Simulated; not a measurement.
# What PBEsol and HSE06 cost for CuZn15Sn16P32

The system is a supercell of composition CuZn15Sn16P32. A run at the HSE06 level (64 atoms, 1×1×1 shifted k mesh) needed 56 s, on one NVIDIA GB200 GPU and 8 threads of an Arm Neoverse V2.

Cell: 64 atoms, edges of 11.244, 11.244 and 11.281 Å, angles of 90°, 22.28 Å³ per atom. Single point with forces, populations and analysis of states, computed with an electronic-structure code. Settings: plane waves to 420 eV with PAW; a 1×1×1 shifted k mesh; spin-polarised; symmetry off. HSE06 took 56 s on one NVIDIA GB200 GPU and 8 threads of an Arm Neoverse V2. Result: largest force 0.554 eV/Å.

At one k point in this cell, the results of HSE06 may be off. The forces show that the atoms are well away from equilibrium.

Starting cell: 64 atoms, edges of 11.244, 11.244 and 11.281 Å, angles of 90°, 22.28 Å³ per atom. Its atoms' positions may differ from those above. Relaxation of the atoms, run with an electronic-structure code. Further output: populations. Settings: plane waves to 420 eV with PAW; a 1×1×1 shifted k mesh; spin-polarised; symmetry off. PBEsol took 6.8 s on one NVIDIA GB200 GPU and 8 threads of an Arm Neoverse V2. Result: gap 0.05 eV, net moment 0.94 μB.

The HSE06 run was launched with `dft run in.yaml --threads 8 --pin off --max-ram 118750MiB --runs-dir r --events-out ev --progress --plain --backend cuda --devices 0, --max-vram 170GiB`.

Each time is the wall time of a single run on a host shared with other jobs, which makes it rough. Other jobs may have used the GPU too. The times of the program are those of a development build of December 2026. With spin, its times can include a search for a lower state. Gaps lie between the cell's highest filled and lowest empty level on the k mesh. Results belong to these settings; their convergence is not shown here.
